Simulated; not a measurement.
# C26H8F6S8: results and run times by method

C26H8F6S8 has 48 atoms, and is taken here with a charge of +1 and with spin multiplicity 2. A run at the PBE0-D4/def2-SVP level (632 basis functions) finished in 17 s, on one NVIDIA H100 GPU and 2 threads of an AMD EPYC 7R13 (Zen 3). Every run below took under a minute.

Neighbour distances: C–S 1.74 to 1.77 Å, C–F 1.35 to 1.36 Å, C–C 1.38 to 1.50 Å, C–H 1.10 Å. Single points, computed with an electronic-structure code. Settings: def2-SVP (632 functions); unrestricted; no search from other starts; density fitting. Hardware for each run: one NVIDIA H100 GPU and 2 threads of an AMD EPYC 7R13 (Zen 3).
- PBE-D4 (started from an earlier run): 9.1 s; energy −4774.80844 hartree
- HF (started from an earlier run): 12 s; energy −4763.59129 hartree
- PBE0-D4: 17 s; energy −4775.06641 hartree

No ratio to PBE-D4 is drawn for PBE0-D4, since the runs differ in settings. ⟨S²⟩ of the unrestricted determinant reaches 2.84, against 0.75 for a pure spin state.

The PBE0-D4 run was launched with `dft run in.yaml --threads 2 --pin off --events-out ev --progress --plain --max-ram 20480MiB --backend cuda --devices 0, --max-vram 18GiB`.

Times are wall-clock times, each measured once on a host shared with other jobs, which makes it rough. Other jobs may have used the GPU too. The times of the program are those of a development build of December 2026. Results belong to these settings; their convergence is not shown here.
